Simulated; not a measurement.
# How long does PBE0 take for Bi2Te?

Bi2Te has 3 atoms, and is taken here with a charge of +1 and with spin multiplicity 2. A run at the PBE0-D4/def2-TZVP level (150 basis functions) finished in 3.4 s, on 4 threads of an AMD EPYC 9B14, building on an earlier run. Every run below took under ten seconds.

Neighbour distances: Bi–Bi 2.76 Å, Bi–Te 2.91 Å. Single points, run with an electronic-structure code. Settings: def2-TZVP (150 functions); unrestricted; no search from other starts; core potential; started from an earlier run. Hardware for each run: 4 threads of an AMD EPYC 9B14.

| Method | Energy (hartree) | Wall time |
| --- | --- | --- |
| PBE-D4 | −697.20876 | 1.5 s |
| r²SCAN-D4 | −697.44727 | 5.5 s |
| PBE0-D4 | −697.16142 | 3.4 s |

No ratio to PBE-D4 is drawn for r²SCAN-D4 or PBE0-D4, because of a start from an earlier run.

The PBE0-D4 run was launched with `dft run in.yaml --threads 4 --pin off --events-out ev --progress --plain --max-ram 3916MiB`.

Times are wall-clock times, each measured once on a host shared with other jobs, which makes it rough. The times of the program are those of a development build of December 2026. The results hold for the settings shown, and need not be converged.
